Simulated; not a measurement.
# C6H14GeN2: results and run times by method

C6H14GeN2 has 23 atoms, and is taken here with a charge of +1 and with spin multiplicity 2. A run at the PBE0-D4/def2-TZVP level (380 basis functions) needed 42 s, on 4 threads of an Arm Neoverse V2. Every run below took under five minutes.

Neighbour distances include: Ge–N 1.84 Å, Ge–C 1.95 Å, C–N 1.45 Å, C–C 1.34 Å. Single points, run with an electronic-structure code. Settings: def2-TZVP (380 functions); unrestricted; no search from other starts. Hardware for each run: 4 threads of an Arm Neoverse V2.

| Method | Energy (hartree) | Wall time | Notes |
| --- | --- | --- | --- |
| PBE-D4 | −2422.62843 | 13 s | started from an earlier run |
| PBE0-D4 | −2422.70602 | 42 s |  |
| r²SCAN0-D4 | −2423.10091 | 2.7 min | started from an earlier run |

No ratio to PBE-D4 is drawn for PBE0-D4 or r²SCAN0-D4, because of different settings or a start from an earlier run.

The PBE0-D4 run was launched with `dft run in.yaml --threads 4 --pin off --events-out ev --progress --plain --max-ram 6963MiB`.

Each time is the wall time of a single run on a shared host, where other jobs can slow it. The times of the program are those of a development build of December 2026. Results belong to these settings; their convergence is not shown here.
